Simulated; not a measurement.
The cost of calculations on BSiNH2

BSiNH2 (SMILES B1N=[SiH]1) has 5 atoms, and is taken here as neutral and with spin multiplicity 1. A run at the r²SCAN-D4/def2-SVP level (56 basis functions) took 1.2 s, on 1 thread of an Arm Neoverse V1.

Neighbour distances include: Si–N 1.75 Å, B–Si 1.95 Å, B–N 1.33 Å, Si–H 1.46 Å. Single points, computed with an electronic-structure code. Hardware for each run: 1 thread of an Arm Neoverse V1.

Method     Basis                    Energy (hartree)  Wall time  Notes
r²SCAN-D4  def2-SVP (56 functions)  −370.00345        1.2 s      no search from other starts
HF         STO-3G (21 functions)    −364.78554        0.10 s

No ratio is drawn from the two times, since the runs differ in settings.

The r²SCAN-D4/def2-SVP run was launched with:
    dft run input.yaml --threads 1 --pin off --max-ram 2610MiB --events-out events.jsonl --progress --plain --runs-dir runs

Times are wall-clock times, each measured once on a shared host, where other jobs can slow it. The times of the program are those of a development build of December 2026. Unless noted, its times include a search for a lower state from other starts. The results hold for the settings shown, and need not be converged.
